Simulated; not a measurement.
# What PBE and CCSD(T) cost for C2H5Cl2In

C2H5Cl2In has 10 atoms, and is taken here with a charge of +1 and with spin multiplicity 2. A run at the CCSD(T)/def2-TZVPP level (266 basis functions) needed 28 s, on one NVIDIA H100 GPU and 2 threads of an AMD EPYC 7R13 (Zen 3).

Neighbour distances: In–Cl 2.32 to 2.33 Å, In–C 2.14 Å, C–C 1.52 Å, C–H 1.09 Å. Single points, run with an electronic-structure code. Settings: unrestricted; core potential.

| Method | Basis | Energy (hartree) | Correlation energy (hartree) | Wall time | Hardware | Notes |
| --- | --- | --- | --- | --- | --- | --- |
| PBE-D4 | def2-TZVPP (266 functions) | −1189.08967 | – | 48 s | 2 threads, AMD EPYC 7R13 (Zen 3) |  |
| r²SCAN-D4 | def2-TZVPP (266 functions) | −1189.52930 | – | 60 s | 2 threads, AMD EPYC 7R13 (Zen 3) |  |
| B3LYP-D4 | def2-TZVPP (266 functions) | −1189.67307 | – | 62 s | 2 threads, AMD EPYC 7R13 (Zen 3) |  |
| PBE0-D4 | def2-TZVPP (266 functions) | −1189.16382 | – | 42 s | 2 threads, AMD EPYC 7R13 (Zen 3) |  |
| ωB97M-V | def2-TZVPP (266 functions) | −1189.40311 | – | 73 s | 2 threads, AMD EPYC 7R13 (Zen 3) |  |
| B2PLYP | def2-TZVPP (266 functions) | −1189.00336 | – | 77 s | 2 threads, AMD EPYC 7R13 (Zen 3) | 16 frozen orbitals |
| MP2 | def2-QZVPP (486 functions) | −1187.92831 | −1.21717 | 18 s | 1 × NVIDIA H100 + 2 threads, AMD EPYC 7R13 (Zen 3) | 16 frozen orbitals |
| CCSD(T) | def2-TZVPP (266 functions) | −1187.74800 | −1.06817 | 28 s | 1 × NVIDIA H100 + 2 threads, AMD EPYC 7R13 (Zen 3) | 16 frozen orbitals |

No ratio to PBE-D4/def2-TZVPP is drawn for the higher levels, because of different hardware or settings or searches for a lower state. A busy host probably lengthened the run of PBE-D4/def2-TZVPP.

The CCSD(T)/def2-TZVPP run was launched with `dft run in.yaml --threads 2 --pin off --events-out ev --progress --plain --max-ram 32768MiB --backend cuda --devices 0, --max-vram 18GiB`.

Times are wall-clock times, each measured once on a shared host, where other jobs can slow it. Other jobs may have used the GPU too. The program was a development build of December 2026, and later builds may differ in speed. Unless noted, its times include a search for a lower state from other starts. Results belong to these settings; their convergence is not shown here.
